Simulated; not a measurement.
# C4H4OS at 2 levels of theory: results, times and hardware

C4H4OS (SMILES C=C1SCC1=O) has 10 atoms, and is taken here as neutral and with spin multiplicity 1. A run at the r²SCAN-D4/def2-SVP level (108 basis functions) needed 1.6 s, on 2 threads of an Intel Xeon. Every run below took under ten seconds.

Neighbour distances: C–S 1.77 to 1.83 Å, C–O 1.20 Å, C–C 1.33 to 1.52 Å, C–H 1.08 to 1.09 Å. Single points, computed with an electronic-structure code. Hardware for each run: 2 threads of an Intel Xeon.

| Method | Basis | Energy (hartree) | Wall time | Notes |
| --- | --- | --- | --- | --- |
| r²SCAN-D4 | def2-SVP (108 functions) | −627.75150 | 1.6 s | no search from other starts |
| HF | STO-3G (38 functions) | −618.90215 | 0.27 s |  |

No cost ratio is given, since the runs differ in settings.

The r²SCAN-D4/def2-SVP run was launched with `dft run input.yaml --threads 2 --pin off --max-ram 4350MiB --events-out events.jsonl --progress --plain --runs-dir runs`.

Times are wall-clock times, each measured once on a host shared with other jobs, which makes it rough. The times of the program are those of a development build of December 2026. Unless noted, its times include a search for a lower state from other starts. Results belong to these settings; their convergence is not shown here.
